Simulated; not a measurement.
Ga31HO48: results and run times by method

The system is a supercell of composition Ga31HO48 with a charge of −2 per cell. A run at the HSE06 level (80 atoms, 1×1×1 k mesh) needed 61 s, on 8 threads of an Intel Xeon 6975P-C (Granite Rapids), building on an earlier run.

Cell: 80 atoms, edges of 10.798 Å, angles of 55.9°, 10.06 Å³ per atom. Single points with forces, run with an electronic-structure code. Settings: a 1×1×1 k mesh; no spin polarisation. Each run used 8 threads of an Intel Xeon 6975P-C (Granite Rapids).

Method  Basis                         Gap (eV)  Largest force (eV/Å)  Wall time  Notes
PBE     PAW (an earlier set), 420 eV  2.15      0.014                 2.2 s      started from an earlier run
r²SCAN  PAW (an earlier set), 500 eV  2.80      0.390                 7.8 s
HSE06   PAW (an earlier set), 420 eV  3.93      0.542                 61 s       started from an earlier run; also populations and analysis of states

No ratio to PBE is drawn for r²SCAN or HSE06, since the runs differ in settings. The gap is 1.78 eV wider with HSE06 than with PBE.

The HSE06 run was launched with:
    dft run input.yaml --threads 8 --pin off --max-ram 19783MiB --backend cpu --events-out ev --progress --plain --runs-dir out

Each time is the wall time of a single run on a host shared with other jobs, which makes it rough. The times of the program are those of a development build of December 2026. Gaps lie between the cell's highest filled and lowest empty level on the k mesh. The 1×1×1 mesh is coarse, and a denser one would cost more. The results hold for the settings shown, and need not be converged.
